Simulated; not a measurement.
# Timings for C4H2N: r²SCAN, CCSD(T) and more

C4H2N (SMILES C=C=C=C=[N-]) has 7 atoms, and is taken here with a charge of −1 and with spin multiplicity 1. A run at the CCSD(T)/def2-SVPD level (116 basis functions) took 11 s, on 2 threads of an Arm Neoverse V1. Every run below took under a minute.

Neighbour distances: C–N 1.18 Å, C–C 1.28 to 1.37 Å, C–H 1.10 Å. Single points, run with an electronic-structure code. Hardware for each run: 2 threads of an Arm Neoverse V1.
- PBE0 (def2-TZVPD, 203 functions; also forces): 4.2 s; energy −208.14847 hartree, HOMO–LUMO gap 4.41 eV
- MP2 (def2-TZVPPD, 219 functions; 5 frozen orbitals): 4.8 s; energy −207.90217 hartree, correlation energy −0.82211 hartree
- CCSD(T) (def2-SVPD, 116 functions; 5 frozen orbitals): 11 s; energy −207.60695 hartree, correlation energy −0.75879 hartree

No ratio to PBE0/def2-TZVPD is drawn for MP2/def2-TZVPPD or CCSD(T)/def2-SVPD, since the runs differ in settings.

Another geometry was used too. Neighbour distances: C–N 1.18 Å, C–C 1.25 to 1.33 Å, C–H 1.08 Å. Single point, run with an electronic-structure code. Settings: def2-SVPD (116 functions); no search from other starts. r²SCAN-D4 took 1.6 s on 2 threads of an Arm Neoverse V1. Result: energy −208.05187 hartree.

The CCSD(T)/def2-SVPD run was launched with `dft run input.yaml --threads 2 --pin off --max-ram 4350MiB --events-out events.jsonl --progress --plain --runs-dir runs`.

Each time is the wall time of a single run on a host shared with other jobs, which makes it rough. The program was a development build of December 2026, and later builds may differ in speed. Unless noted, its times include a search for a lower state from other starts. The results hold for the settings shown, and need not be converged.
